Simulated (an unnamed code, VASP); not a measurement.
# Y2HgSe4: PBEsol and r²SCAN

The system is a crystal of composition Y2HgSe4. A relaxation of cell and atoms at the r²SCAN+rVV10 level (7 atoms, 6×6×6 k mesh) took 1.9 min in the unnamed code, on 4 threads of an Arm Neoverse V1.

Starting cell: 7 atoms, space group I4/mmm, edges of 8.257 Å, angles of 144.6°, 144.6° and 51°, 26.87 Å³ per atom. Relaxation of cell and atoms, computed with the unnamed code. Settings: plane waves to 500 eV with PAW; a 6×6×6 k mesh; no spin polarisation. r²SCAN+rVV10 took 1.9 min on 4 threads of an Arm Neoverse V1. Result: relaxed volume 27.34 Å³/atom, no gap.

The cell is the same as at the start above. Single point with forces and stress, computed with VASP 6.6.1. Settings: plane waves to 500 eV with PAW (Hg, Se, Y_sv); a 6×6×6 k mesh; no spin polarisation; PBEsol. Result: no gap, pressure 0.3 GPa, largest force 0.016 eV/Å.

The r²SCAN+rVV10 run was launched with `dft run input.yaml --threads 4 --pin off --max-ram 4608MiB --backend cpu --events-out ev --progress --plain --runs-dir out`.

Times are wall-clock times, each measured once on a shared host, where other jobs can slow it. The times of the unnamed code are those of a development build of December 2026. Results belong to these settings; their convergence is not shown here.
